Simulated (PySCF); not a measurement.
# Timings for C8H11FO: r²SCAN and B97-2

C8H11FO (SMILES O=C1CC2CCC1(CF)C2) has 21 atoms, and is taken here as neutral and with spin multiplicity 1. An NMR calculation at the B97-2/pcSseg-1 level (225 basis functions) finished in 41 s in PySCF, on 1 thread of an AMD EPYC 7B13 (Zen 3). Every run below took under a minute.

Neighbour distances: C–F 1.37 Å, C–O 1.20 Å, C–C 1.51 to 1.55 Å, C–H 1.09 to 1.10 Å. NMR calculation, computed with PySCF 2.14.0 (with in-house routines). Settings: pcSseg-1 (225 functions); density fitting; continuum solvent, cyclohexane. B97-2 took 41 s on 1 thread of an AMD EPYC 7B13 (Zen 3). Result: mean C shielding 117.3 ppm, mean H shielding 29.39 ppm, HOMO–LUMO gap 6.28 eV.

Another geometry was used too. Neighbour distances: C–F 1.37 Å, C–O 1.20 Å, C–C 1.52 to 1.55 Å, C–H 1.09 to 1.10 Å. Single point, computed with PySCF 2.14.0 (with in-house routines). Settings: 6-31+G* (202 functions); density fitting; continuum solvent, chloroform. r²SCAN took 27 s on 1 thread of an AMD EPYC 7B13 (Zen 3). Result: energy −486.28253 hartree, HOMO–LUMO gap 4.50 eV, dipole 3.45 D.

Times are wall-clock times, each measured once on a shared host, where other jobs can slow it. Results belong to these settings; their convergence is not shown here.
